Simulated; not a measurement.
# What PBE and r²SCAN cost for LiZrSe2

The system is a crystal of composition LiZrSe2. A relaxation of cell and atoms at the r²SCAN level (4 atoms, 15×15×8 k mesh) finished in 97 s, on 1 thread of an Intel Xeon 6975P-C (Granite Rapids). Every run below took under five minutes.

Starting cell: 4 atoms, space group P-3m1, edges of 3.743, 3.743 and 6.641 Å, angles of 90°, 90° and 120°, 20.15 Å³ per atom. Relaxations of cell and atoms, run with an electronic-structure code. Settings: a 15×15×8 k mesh; no spin polarisation.

| Method | Basis | Relaxed volume (Å³/atom) | Gap (eV) | Wall time | Hardware |
| --- | --- | --- | --- | --- | --- |
| PBE | PAW, 420 eV | 20.26 | none | 2.0 min | 1 thread, Arm Neoverse V2 |
| r²SCAN | PAW, 500 eV | 20.23 | none | 97 s | 1 thread, Intel Xeon 6975P-C (Granite Rapids) |

No cost ratio is given, since the runs differ in hardware and settings.

The r²SCAN run was launched with `dft run input.yaml --threads 1 --pin off --max-ram 2560MiB --backend cpu --events-out ev --progress --plain --runs-dir out`.

Times are wall-clock times, each measured once on a shared host, where other jobs can slow it. The program was a development build of December 2026, and later builds may differ in speed. The results hold for the settings shown, and need not be converged.
